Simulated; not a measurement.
# How long does CCSD(T) take for LiSiOICl?

LiSiOICl has 5 atoms, and is taken here with a charge of +1 and with spin multiplicity 1. A run at the CCSD(T)/def2-SVP level (85 basis functions) finished in 8.4 s, on 1 thread of an Intel Xeon Platinum 8488C (Sapphire Rapids).

Neighbour distances include: O–I 2.05 Å, Si–Cl 2.16 Å, Si–O 1.72 Å, Li–Cl 2.39 Å. Single points, run with an electronic-structure code. Settings: core potential. Each run used 1 thread of an Intel Xeon Platinum 8488C (Sapphire Rapids).

| Method | Basis | Energy (hartree) | Correlation energy (hartree) | Wall time | Notes |
| --- | --- | --- | --- | --- | --- |
| MP2 | def2-TZVPP (184 functions) | −1128.37843 | −1.04635 | 9.6 s | 15 frozen orbitals |
| CCSD(T) | def2-SVP (85 functions) | −1127.52680 | −0.56134 | 8.4 s | 15 frozen orbitals |

No cost ratio is given, since the runs differ in settings.

Another geometry was used too. Neighbour distances include: O–I 2.04 Å, Si–Cl 2.04 Å, Si–O 1.65 Å, Li–Cl 2.27 Å. Single point, computed with an electronic-structure code. Settings: def2-SVP (85 functions); no search from other starts; core potential. r²SCAN-D4 took 2.3 s on 1 thread of an Intel Xeon Platinum 8488C (Sapphire Rapids). Result: energy −1129.69855 hartree.

The CCSD(T)/def2-SVP run was launched with `dft run input.yaml --threads 1 --pin off --max-ram 2610MiB --events-out events.jsonl --progress --plain --runs-dir runs`.

Times are wall-clock times, each measured once on a host shared with other jobs, which makes it rough. The times of the program are those of a development build of December 2026. Unless noted, its times include a search for a lower state from other starts. The results hold for the settings shown, and need not be converged.
